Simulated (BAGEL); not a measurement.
# SiHSClF: results and run times by method

SiHSClF has 5 atoms, and is taken here with a charge of +1 and with spin multiplicity 1. A run at the B3LYP/def2-SVPD level (109 basis functions) needed 20 s in BAGEL, on 1 thread of an AMD EPYC 7R13 (Zen 3). Every run below took under a minute.

Neighbour distances: Si–Cl 2.04 Å, Si–S 2.10 Å, Si–F 1.59 Å, Si–H 1.47 Å. Single points, computed with BAGEL 1.2.2. Settings: def2-SVPD (109 functions); density fitting with qzvpp-jkfit. Each one ran with 1 thread of an AMD EPYC 7R13 (Zen 3).
- HF: 6.9 s; energy −1245.25233 hartree, HOMO–LUMO gap 8.11 eV
- B3LYP: 20 s; energy −1247.62607 hartree, HOMO–LUMO gap 1.10 eV
- PBE0: 28 s; energy −1247.04906 hartree, HOMO–LUMO gap 0.92 eV

No ratio to HF is drawn for B3LYP or PBE0, because of possibly different loads on the hosts.

The B3LYP run was launched with `BAGEL_NUM_THREADS=1 BAGEL job.json > job.out`.

Times are wall-clock times, each measured once on a shared host, where other jobs can slow it. The results hold for the settings shown, and need not be converged.
